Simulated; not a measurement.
How long does r²SCAN take for Hf31O63F?

The system is a supercell of composition Hf31O63F with a charge of −1 per cell. A run at the r²SCAN level (95 atoms, 1×1×1 k mesh) needed 9.7 s, on one NVIDIA H100 GPU and 4 threads of an AMD EPYC 7R13 (Zen 3). Every run below took under ten seconds.

Cell: 95 atoms, edges of 10.589, 11.438 and 10.203 Å, angles of 90°, 90° and 62.4°, 11.53 Å³ per atom. Single points with forces, computed with an electronic-structure code. Settings: a 1×1×1 k mesh; spin-polarised; total moment held. Each run used one NVIDIA H100 GPU and 4 threads of an AMD EPYC 7R13 (Zen 3).

Method  Basis                         Gap (eV)  Largest force (eV/Å)  Net moment (μB)  Wall time  Notes
PBE     PAW (an earlier set), 420 eV  0.14      0.015                 2.00             6.0 s      started from an earlier run
r²SCAN  PAW (an earlier set), 500 eV  0.26      0.353                 2.00             9.7 s

No ratio is drawn from the two times, since the runs differ in settings.

Times are wall-clock times, each measured once on a host shared with other jobs, which makes it rough. Other jobs may have used the GPU too. The program was a development build of December 2026, and later builds may differ in speed. With spin, its times can include a search for a lower state. Gaps lie between the cell's highest filled and lowest empty level on the k mesh. The results hold for the settings shown, and need not be converged.
